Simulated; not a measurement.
# How long does r²SCAN take for CH6BNaSe?

CH6BNaSe has 10 atoms, and is taken here as neutral and with spin multiplicity 1. A run at the r²SCAN-D4/def2-SVP level (105 basis functions) needed 1.9 s, on 2 threads of an Arm Neoverse V2. Every run below took under ten seconds.

Neighbour distances include: Na–Se 3.03 Å, B–Se 1.88 Å, Na–C 2.80 Å, Na–B 2.83 Å. Single points, computed with an electronic-structure code. Each run used 2 threads of an Arm Neoverse V2.
- r²SCAN-D4 (def2-SVP, 105 functions; no search from other starts): 1.9 s; energy −2629.88875 hartree
- HF (STO-3G, 43 functions): 0.18 s; energy −2598.58886 hartree

No cost ratio is given, since the runs differ in settings.

The r²SCAN-D4/def2-SVP run was launched with `dft run input.yaml --threads 2 --pin off --max-ram 4350MiB --events-out events.jsonl --progress --plain --runs-dir runs`.

Times are wall-clock times, each measured once on a host shared with other jobs, which makes it rough. The program was a development build of December 2026, and later builds may differ in speed. Unless noted, its times include a search for a lower state from other starts. Results belong to these settings; their convergence is not shown here.
